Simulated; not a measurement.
# Timings for CCaGaO: HF and r²SCAN

CCaGaO (SMILES [C]1[Ca-]2[O][Ga]12) has 4 atoms, and is taken here with a charge of −1 and with spin multiplicity 1. A run at the r²SCAN-D4/def2-SVPD level (108 basis functions) needed 3.3 s, on 2 threads of an Arm Neoverse V1.

Neighbour distances include: Ca–Ga 1.82 Å, Ga–O 1.31 Å, Ga–C 1.35 Å, Ca–O 2.47 Å. Single points, computed with an electronic-structure code. Each one ran with 2 threads of an Arm Neoverse V1.
- r²SCAN-D4 (def2-SVPD, 108 functions; no search from other starts): 3.3 s; energy −2714.35819 hartree
- HF (STO-3G, 41 functions): 0.32 s; energy −2681.25749 hartree

No ratio is drawn from the two times, since the runs differ in settings.

The r²SCAN-D4/def2-SVPD run was launched with `dft run input.yaml --threads 2 --pin off --max-ram 4350MiB --events-out events.jsonl --progress --plain --runs-dir runs`.

Times are wall-clock times, each measured once on a host shared with other jobs, which makes it rough. The program was a development build of December 2026, and later builds may differ in speed. Unless noted, its times include a search for a lower state from other starts. The results hold for the settings shown, and need not be converged.
